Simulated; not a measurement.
# AlSi2H4O at 2 levels of theory: results, times and hardware

AlSi2H4O (SMILES O1[SiH][AlH][SiH2]1) has 8 atoms, and is taken here as neutral and with spin multiplicity 2. A run at the r²SCAN-D4/def2-SVP level (88 basis functions) took 3.9 s, on 2 threads of an Intel Xeon Platinum 8259CL (Cascade Lake).

Neighbour distances: Al–Si 2.46 to 2.47 Å, Si–O 1.65 to 1.66 Å, Si–H 1.47 to 1.48 Å, Al–H 1.61 Å. Single points, computed with an electronic-structure code. Settings: unrestricted. Hardware for each run: 2 threads of an Intel Xeon Platinum 8259CL (Cascade Lake).

| Method | Basis | Energy (hartree) | Wall time | Notes |
| --- | --- | --- | --- | --- |
| r²SCAN-D4 | def2-SVP (88 functions) | −898.57273 | 3.9 s | no search from other starts |
| HF | STO-3G (36 functions) | −886.28901 | 0.44 s |  |

No ratio is drawn from the two times, since the runs differ in settings.

The r²SCAN-D4/def2-SVP run was launched with `dft run input.yaml --threads 2 --pin off --max-ram 4350MiB --events-out events.jsonl --progress --plain --runs-dir runs`.

Times are wall-clock times, each measured once on a host shared with other jobs, which makes it rough. The times of the program are those of a development build of December 2026. Unless noted, its times include a search for a lower state from other starts. Results belong to these settings; their convergence is not shown here.
